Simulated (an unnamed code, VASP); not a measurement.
# How long does r²SCAN take for Sr4SeS3?

The system is a crystal of composition Sr4SeS3. A relaxation of cell and atoms at the r²SCAN+rVV10 level (8 atoms, 6×6×2 k mesh) finished in 2.4 min in the unnamed code, on 4 threads of an Arm Neoverse V1.

Starting cell: 8 atoms, space group Pmm2, edges of 3.939, 4.543 and 11.735 Å, angles of 90°, 26.25 Å³ per atom. Relaxation of cell and atoms, computed with the unnamed code. Settings: plane waves to 500 eV with PAW; a 6×6×2 k mesh; no spin polarisation. r²SCAN+rVV10 took 2.4 min on 4 threads of an Arm Neoverse V1. Result: relaxed volume 26.92 Å³/atom, gap 2.49 eV.

The cell is the same as at the start above. Single point with forces and stress, computed with VASP 6.6.1. Settings: plane waves to 500 eV with PAW (S, Se, Sr_sv); a 6×6×2 k mesh; no spin polarisation; PBEsol. Result: gap 1.91 eV, pressure 0.2 GPa, largest force 0.015 eV/Å.

The r²SCAN+rVV10 run was launched with `dft run input.yaml --threads 4 --pin off --max-ram 4608MiB --backend cpu --events-out ev --progress --plain --runs-dir out`.

Times are wall-clock times, each measured once on a shared host, where other jobs can slow it. The times of the unnamed code are those of a development build of December 2026. Gaps are read on the k mesh, which can miss the band edges. Results belong to these settings; their convergence is not shown here.
